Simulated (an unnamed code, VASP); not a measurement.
# The cost of calculations on MgSnSb2

The system is a crystal of composition MgSnSb2. A run at the HSE06 level (4 atoms, 6×6×2 k mesh) took 83 min in VASP, with 1 MPI rank on an Intel Xeon.

Cell: 4 atoms, space group P3m1, edges of 4.629, 4.629 and 7.525 Å, angles of 90°, 90° and 120°, 34.91 Å³ per atom. Single points with forces and stress, computed with VASP 6.6.1. Settings: a 6×6×2 k mesh; no spin polarisation.

| Method | Basis | Gap (eV) | Pressure (GPa) | Largest force (eV/Å) | Wall time | Hardware | Notes |
| --- | --- | --- | --- | --- | --- | --- | --- |
| PBE | PAW (Mg, Sb, Sn_d), 600 eV | none | 1.1 | 0.210 | 1.8 min | 1 MPI rank, Intel Xeon Platinum 8259CL (Cascade Lake) | also fields on a grid |
| r²SCAN | PAW (Mg, Sb, Sn_d), 660 eV | none | 0.0 | 0.058 | 3.2 min | 1 MPI rank, AMD EPYC (Zen 5) |  |
| HSE06 | PAW (Mg, Sb, Sn_d), 520 eV | none | −0.6 | 0.041 | 83 min | 1 MPI rank, Intel Xeon |  |
| PBE0 | PAW (Mg, Sb, Sn_d), 520 eV | 0.42 | −0.8 | 0.057 | 1.8 h | 1 MPI rank, Intel Xeon | also fields on a grid |

No ratio to PBE is drawn for r²SCAN, HSE06 or PBE0, since the runs differ in hardware and settings. The times of r²SCAN, HSE06 and PBE0 include a first step with PBE, which took 49 s, 29 s and 30 s.

Starting cell: 4 atoms, space group P3m1, edges of 4.683, 4.683 and 7.558 Å, angles of 90°, 90° and 120°, 35.88 Å³ per atom. Relaxations of cell and atoms, computed with the unnamed code. Settings: a 6×6×4 k mesh; no spin polarisation. Each run used 2 threads of an Intel Xeon at 2.5 GHz (Skylake/Cascade Lake).

| Method | Basis | Relaxed volume (Å³/atom) | Gap (eV) | Notes |
| --- | --- | --- | --- | --- |
| PBEsol | PAW, 420 eV | 34.33 | none |  |
| r²SCAN | PAW, 500 eV | 34.91 | none | also fields on a grid |

Starting cell: 4 atoms, space group P3m1, edges of 4.629, 4.629 and 7.525 Å, angles of 90°, 90° and 120°, 34.91 Å³ per atom. Relaxation of cell and atoms, computed with the unnamed code. Settings: plane waves to 420 eV with PAW; a 6×6×2 k mesh; no spin polarisation. HSE06 result: relaxed volume 34.72 Å³/atom, no gap.

Each step of the HSE06 (VASP) run was launched with `mpirun -np 1 vasp_std > vasp.out`.

Each time is the wall time of a single run on a host shared with other jobs, which makes it rough. The unnamed code was a development build of December 2026. Gaps are read on the k mesh, which can miss the band edges. The results hold for the settings shown, and need not be converged.
